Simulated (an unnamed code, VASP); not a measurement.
# Timings for BeAl15O23: PBE, HSE06 and more

The system is a supercell of composition BeAl15O23. A run at the HSE06 level (39 atoms, 1×1×1 shifted k mesh) needed 39 s in the unnamed code, on 8 threads of an Arm Neoverse V2.

Cell: 39 atoms, edges of 5.181, 10.361 and 10.361 Å, angles of 55.3°, 8.98 Å³ per atom. Single points with forces, run with the unnamed code. Settings: spin-polarised; total moment held. Each one ran with 8 threads of an Arm Neoverse V2.
- LDA (plane waves to 420 eV with PAW (an earlier set); 1×1×1 shifted mesh): 2.6 s; gap 0.96 eV, largest force 0.255 eV/Å, net moment 1.00 μB
- PBE (plane waves to 420 eV with PAW (an earlier set); 2×2×2 shifted mesh): 8.2 s; gap 1.52 eV, largest force 0.043 eV/Å, net moment 1.00 μB
- r²SCAN (plane waves to 500 eV with PAW (an earlier set); 1×1×1 shifted mesh): 7.6 s; gap 2.04 eV, largest force 0.202 eV/Å, net moment 1.00 μB
- HSE06 (plane waves to 420 eV with PAW (an earlier set); 1×1×1 shifted mesh): 39 s; gap 2.67 eV, largest force 0.300 eV/Å, net moment 1.00 μB

No ratio to PBE is drawn for r²SCAN or HSE06, since the runs differ in settings. The gap is 1.71 eV wider with HSE06 than with LDA. At one k point in this cell, the results of HSE06 may be off.

Cell: 39 atoms, edges of 5.181, 10.361 and 10.361 Å, angles of 55.3°, 8.98 Å³ per atom. Its atoms' positions may differ from those above. Single points with forces, stress, populations and fields on a grid, run with VASP 6.6.1. Settings: plane waves to 520 eV with PAW (Al, Be, O); a 1×1×1 k mesh; spin-polarised; total moment held.
- PBE: pressure −0.3 GPa, largest force 0.026 eV/Å, net moment 1.00 μB
- PBE0 (PRECFOCK = Fast): pressure −8.3 GPa, largest force 0.219 eV/Å, net moment 1.00 μB

The HSE06 run was launched with `dft run input.yaml --threads 8 --pin off --max-ram 19783MiB --backend cpu --events-out ev --progress --plain --runs-dir out`.

Times are wall-clock times, each measured once on a host shared with other jobs, which makes it rough. The unnamed code was a development build of December 2026, and later builds may differ in speed. With spin, its times can include a search for a lower state. Gaps lie between the cell's highest filled and lowest empty level on the k mesh. The 1×1×1 and 2×2×2 meshes are coarse, and a denser one would cost more. Results belong to these settings; their convergence is not shown here.
